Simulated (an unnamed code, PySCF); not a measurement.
C4H8O2: results and run times by method

C4H8O2 (SMILES CC(O)C1CO1) has 14 atoms, and is taken here as neutral and with spin multiplicity 1. An NMR calculation at the PBE0/6-31G-J level (104 basis functions) finished in 7.4 s in PySCF, on 1 thread of an Arm Neoverse V2.

Neighbour distances: C–O 1.40 to 1.41 Å, C–C 1.46 to 1.52 Å, O–H 0.96 Å, C–H 1.08 to 1.10 Å. NMR calculations, computed with PySCF 2.14.0 (with in-house routines). Settings: density fitting. Hardware for each run: 1 thread of an Arm Neoverse V2.

Method  Basis                     Mean C shielding (ppm)  Mean H shielding (ppm)  HOMO–LUMO gap (eV)  Wall time  Notes
OPBE    pcSseg-1 (142 functions)  139.3                   29.53                   7.06                8.1 s      continuum solvent, chloroform; also field gradients
PBE0    6-31G-J (104 functions)   144.5                   30.98                   9.84                7.4 s

No cost ratio is given, since the runs differ in settings.

Neighbour distances: C–O 1.40 to 1.41 Å, C–C 1.46 to 1.52 Å, O–H 0.96 Å, C–H 1.08 to 1.10 Å. Single point, run with the unnamed code. Settings: def2-SVP (124 functions); no search from other starts; r²SCAN-D4 on 4 threads of an Arm Neoverse V1. Result: energy −307.23545 hartree.

The r²SCAN-D4/def2-SVP run was launched with:
    dft run input.yaml --threads 4 --pin off --max-ram 8700MiB --events-out events.jsonl --progress --plain --runs-dir runs

Each time is the wall time of a single run on a host shared with other jobs, which makes it rough. The results hold for the settings shown, and need not be converged.
